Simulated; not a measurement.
# GeSiNH at 12 levels of theory: results, times and hardware

GeSiNH has 4 atoms, and is taken here as neutral and with spin multiplicity 3, which need not be its ground state. A run at the CCSDT(Q)/cc-pVDZ level (64 basis functions) took 2.4 min, on 1 thread of an Arm Neoverse V2.

Neighbour distances: Ge–Si 2.42 Å, Si–N 1.57 Å, Ge–H 1.59 Å. Single points, run with an electronic-structure code. Settings: cc-pVDZ (64 functions). Each one ran with 1 thread of an Arm Neoverse V2.

| Method | Energy (hartree) | Correlation energy (hartree) | Wall time | Notes |
| --- | --- | --- | --- | --- |
| PBE | −2421.13743 | – | 9.0 s | unrestricted |
| B97M-V | −2421.17742 | – | 39 s | unrestricted |
| r²SCAN | −2421.58888 | – | 28 s | unrestricted |
| HF | −2419.15212 | – | 12 s | unrestricted |
| B3LYP | −2421.71748 | – | 7.0 s | unrestricted |
| PBE0 | −2421.20270 | – | 7.5 s | unrestricted |
| ωB97M-V | −2421.49776 | – | 29 s | unrestricted |
| B2PLYP | −2421.05427 | – | 11 s | 20 frozen orbitals; unrestricted |
| MP2 | −2419.43437 | −0.28225 | 1.1 s | 15 frozen orbitals; unrestricted; no search from other starts |
| RPA@PBE | −2419.63335 | −0.55593 | 14 s | 20 frozen orbitals; unrestricted |
| CCSD(T) | −2419.49160 | −0.33948 | 54 s | 20 frozen orbitals; unrestricted |
| CCSDT(Q) | −2419.49777 | −0.40522 | 2.4 min | 20 frozen orbitals; restricted open-shell |

No ratio to PBE is drawn for the higher levels, because of different settings or searches for a lower state. Some correlated runs don't start from the lowest Hartree–Fock determinant. ⟨S²⟩ of the unrestricted determinant reaches 2.51, against 2.00 for a pure spin state. The T1 diagnostic reaches 0.093, so coupled cluster is less dependable here than usual.

The CCSDT(Q) run was launched with `dft run in.yaml --threads 1 --pin off --events-out ev --progress --plain --max-ram 2393MiB`.

Each time is the wall time of a single run on a shared host, where other jobs can slow it. The times of the program are those of a development build of December 2026. Unless noted, its times include a search for a lower state from other starts. The results hold for the settings shown, and need not be converged.
